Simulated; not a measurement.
The cost of calculations on C3H10N2

C3H10N2 (SMILES CC(N)CN) has 15 atoms, and is taken here as neutral and with spin multiplicity 3, which need not be its ground state. A run at the RPA@HSE06/def2-TZVPD level (275 basis functions) needed 49 s, on 4 threads of an Intel Xeon 6975P-C (Granite Rapids).

Neighbour distances: C–N 1.45 to 1.46 Å, C–C 1.52 to 1.53 Å, N–H 1.01 Å, C–H 1.09 to 1.10 Å. Single point, computed with an electronic-structure code. Settings: def2-TZVPD (275 functions); unrestricted; scalar-relativistic. RPA@HSE06 (5 frozen orbitals) took 49 s on 4 threads of an Intel Xeon 6975P-C (Granite Rapids). Result: energy −229.69900 hartree, correlation energy −1.46583 hartree.

Another geometry was used too. Neighbour distances: C–N 1.45 Å, C–C 1.52 to 1.54 Å, N–H 1.02 Å, C–H 1.10 to 1.11 Å. Single point, computed with an electronic-structure code. Settings: def2-SVPD (180 functions); unrestricted. PBE0 took 15 s on 2 threads of an Arm Neoverse V1. Result: energy −229.19497 hartree.

The RPA@HSE06/def2-TZVPD run was launched with:
    dft run in.yaml --threads 4 --pin off --events-out ev --progress --plain --max-ram 10444MiB

Times are wall-clock times, each measured once on a shared host, where other jobs can slow it. The times of the program are those of a development build of December 2026. Unless noted, its times include a search for a lower state from other starts. The results hold for the settings shown, and need not be converged.
